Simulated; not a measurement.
# How long does CCSD(T) take for CH3F3Sn?

CH3F3Sn has 8 atoms, and is taken here with a charge of +1 and with spin multiplicity 2. A run at the CCSD(T)/def2-TZVPP level (216 basis functions) needed 13 s, on one NVIDIA H100 GPU and 2 threads of an AMD EPYC 7R13 (Zen 3). Every run below took under a minute.

Neighbour distances: Sn–C 2.20 Å, C–F 1.34 Å, Sn–H 1.70 Å. Single points, computed with an electronic-structure code. Settings: unrestricted; core potential.

| Method | Basis | Energy (hartree) | Correlation energy (hartree) | Wall time | Hardware | Notes |
| --- | --- | --- | --- | --- | --- | --- |
| PBE-D4 | def2-TZVPP (216 functions) | −553.13882 | – | 8.5 s | 2 threads, AMD EPYC 7R13 (Zen 3) |  |
| r²SCAN-D4 | def2-TZVPP (216 functions) | −553.40199 | – | 14 s | 2 threads, AMD EPYC 7R13 (Zen 3) |  |
| B3LYP-D4 | def2-TZVPP (216 functions) | −553.53625 | – | 12 s | 2 threads, AMD EPYC 7R13 (Zen 3) |  |
| PBE0-D4 | def2-TZVPP (216 functions) | −553.13431 | – | 11 s | 2 threads, AMD EPYC 7R13 (Zen 3) |  |
| ωB97M-V | def2-TZVPP (216 functions) | −553.31229 | – | 28 s | 2 threads, AMD EPYC 7R13 (Zen 3) |  |
| B2PLYP | def2-TZVPP (216 functions) | −553.04769 | – | 17 s | 2 threads, AMD EPYC 7R13 (Zen 3) | 8 frozen orbitals |
| MP2 | def2-QZVPP (400 functions) | −552.52995 | −1.51204 | 17 s | 1 × NVIDIA H100 + 2 threads, AMD EPYC 7R13 (Zen 3) | 8 frozen orbitals |
| CCSD(T) | def2-TZVPP (216 functions) | −552.27544 | −1.27437 | 13 s | 1 × NVIDIA H100 + 2 threads, AMD EPYC 7R13 (Zen 3) | 8 frozen orbitals |

No ratio to PBE-D4/def2-TZVPP is drawn for the higher levels, because of different hardware or settings or searches for a lower state.

The CCSD(T)/def2-TZVPP run was launched with `dft run in.yaml --threads 2 --pin off --events-out ev --progress --plain --max-ram 22528MiB --backend cuda --devices 0, --max-vram 18GiB`.

Each time is the wall time of a single run on a shared host, where other jobs can slow it. Other jobs may have used the GPU too. The program was a development build of December 2026, and later builds may differ in speed. Unless noted, its times include a search for a lower state from other starts. The results hold for the settings shown, and need not be converged.
